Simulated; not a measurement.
# The cost of calculations on ZnHSCl

ZnHSCl has 4 atoms, and is taken here with a charge of +1 and with spin multiplicity 2. A run at the CCSD(T)/def2-TZVPP level (162 basis functions) finished in 50 s, on 4 threads of an Arm Neoverse V2. Every run below took under a minute.

Neighbour distances: Zn–Cl 2.10 Å, Zn–S 2.15 Å, S–H 1.35 Å. Single points, run with an electronic-structure code. Settings: unrestricted. Each one ran with 4 threads of an Arm Neoverse V2.

| Method | Basis | Energy (hartree) | Correlation energy (hartree) | Wall time | Notes |
| --- | --- | --- | --- | --- | --- |
| PBE-D4 | def2-TZVPP (162 functions) | −2637.52666 | – | 4.1 s |  |
| r²SCAN-D4 | def2-TZVPP (162 functions) | −2638.07679 | – | 9.0 s |  |
| B3LYP-D4 | def2-TZVPP (162 functions) | −2638.22985 | – | 5.5 s |  |
| PBE0-D4 | def2-TZVPP (162 functions) | −2637.60569 | – | 4.6 s |  |
| ωB97M-V | def2-TZVPP (162 functions) | −2637.99562 | – | 7.5 s |  |
| B2PLYP | def2-TZVPP (162 functions) | −2637.60411 | – | 4.6 s | 19 frozen orbitals |
| MP2 | def2-QZVPP (270 functions) | −2636.16953 | −0.88841 | 26 s | 19 frozen orbitals |
| CCSD(T) | def2-TZVPP (162 functions) | −2636.05460 | −0.84097 | 50 s | 19 frozen orbitals |

No ratio to PBE-D4/def2-TZVPP is drawn for the higher levels, because of different settings or searches for a lower state.

The CCSD(T)/def2-TZVPP run was launched with `dft run in.yaml --threads 4 --pin off --events-out ev --progress --plain --max-ram 10444MiB`.

Times are wall-clock times, each measured once on a shared host, where other jobs can slow it. The program was a development build of December 2026, and later builds may differ in speed. Unless noted, its times include a search for a lower state from other starts. The results hold for the settings shown, and need not be converged.
